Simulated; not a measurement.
What PBE and HSE06 cost for ZnSi23O47

The system is a supercell of composition ZnSi23O47 with a charge of −1 per cell. A run at the HSE06 level (71 atoms, 1×1×1 k mesh) finished in 24 s, on one NVIDIA H100 GPU and 4 threads of an AMD EPYC 7R13 (Zen 3), building on an earlier run. Every run below took under a minute.

Cell: 71 atoms, edges of 10.042, 10.042 and 11.019 Å, angles of 90°, 90° and 120°, 13.55 Å³ per atom. Single points with forces, computed with an electronic-structure code. Settings: spin-polarised; total moment held. Each one ran with one NVIDIA H100 GPU and 4 threads of an AMD EPYC 7R13 (Zen 3).

Method  Basis                         k mesh         Gap (eV)  Largest force (eV/Å)  Net moment (μB)  Wall time  Notes
PBE     PAW (an earlier set), 420 eV  2×2×2 shifted  1.48      0.021                 1.00             12 s       started from an earlier run; also populations, field gradients and analysis of states
r²SCAN  PAW (an earlier set), 500 eV  1×1×1          2.24      0.547                 1.00             2.4 s
HSE06   PAW (an earlier set), 420 eV  1×1×1          2.91      0.768                 1.00             24 s       started from an earlier run; also populations, field gradients and analysis of states

No ratio to PBE is drawn for r²SCAN or HSE06, since the runs differ in settings.

Times are wall-clock times, each measured once on a host shared with other jobs, which makes it rough. Other jobs may have used the GPU too. The times of the program are those of a development build of December 2026. With spin, its times can include a search for a lower state. Gaps lie between the cell's highest filled and lowest empty level on the k mesh. The 1×1×1 mesh is coarse, and a denser one would cost more. Results belong to these settings; their convergence is not shown here.
